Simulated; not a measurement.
How long does CCSD(T) take for C2H5S?

C2H5S has 8 atoms, and is taken here as neutral and with spin multiplicity 2. A run at the CCSD(T)/def2-TZVPP level (174 basis functions) took 70 s, on 4 threads of an Arm Neoverse V1. Every run below took under five minutes.

Neighbour distances: C–C 1.30 Å, S–H 1.34 to 1.36 Å, C–H 1.08 to 1.09 Å. No bond of normal length joins H2S and C2H3, which come within 2.18 Å. Single points, run with an electronic-structure code. Settings: unrestricted. Hardware for each run: 4 threads of an Arm Neoverse V1.

Method     Basis                       Energy (hartree)  Correlation energy (hartree)  Wall time  Notes
BLYP-D4    def2-TZVPP (174 functions)  −477.30705        –                             1.5 s
PBE-D4     def2-TZVPP (174 functions)  −477.05629        –                             1.5 s
B97M-V     def2-TZVPP (174 functions)  −477.23725        –                             7.0 s
r²SCAN-D4  def2-TZVPP (174 functions)  −477.26205        –                             3.9 s
HF         STO-3G (24 functions)       −470.74019        –                             0.10 s
B3LYP-D4   def2-TZVPP (174 functions)  −477.37252        –                             2.3 s
PBE0-D4    def2-TZVPP (174 functions)  −477.09895        –                             2.6 s
ωB97M-V    def2-TZVPP (174 functions)  −477.26246        –                             6.5 s
B2PLYP     def2-TZVPP (174 functions)  −477.13307        –                             3.3 s      7 frozen orbitals
MP2        def2-QZVPP (334 functions)  −476.65874        −0.51725                      11 s       7 frozen orbitals
RPA@PBE    def2-TZVPP (174 functions)  −476.96021        −0.87257                      3.3 s      7 frozen orbitals
CCSD(T)    def2-TZVPP (174 functions)  −476.68677        −0.56042                      70 s       7 frozen orbitals

No ratio to PBE-D4/def2-TZVPP is drawn for the higher levels, because of different settings or searches for a lower state. ⟨S²⟩ of the unrestricted determinant reaches 1.11, against 0.75 for a pure spin state.

The CCSD(T)/def2-TZVPP run was launched with:
    dft run in.yaml --threads 4 --pin off --events-out ev --progress --plain --max-ram 9574MiB

Times are wall-clock times, each measured once on a host shared with other jobs, which makes it rough. The times of the program are those of a development build of December 2026. Unless noted, its times include a search for a lower state from other starts. Results belong to these settings; their convergence is not shown here.
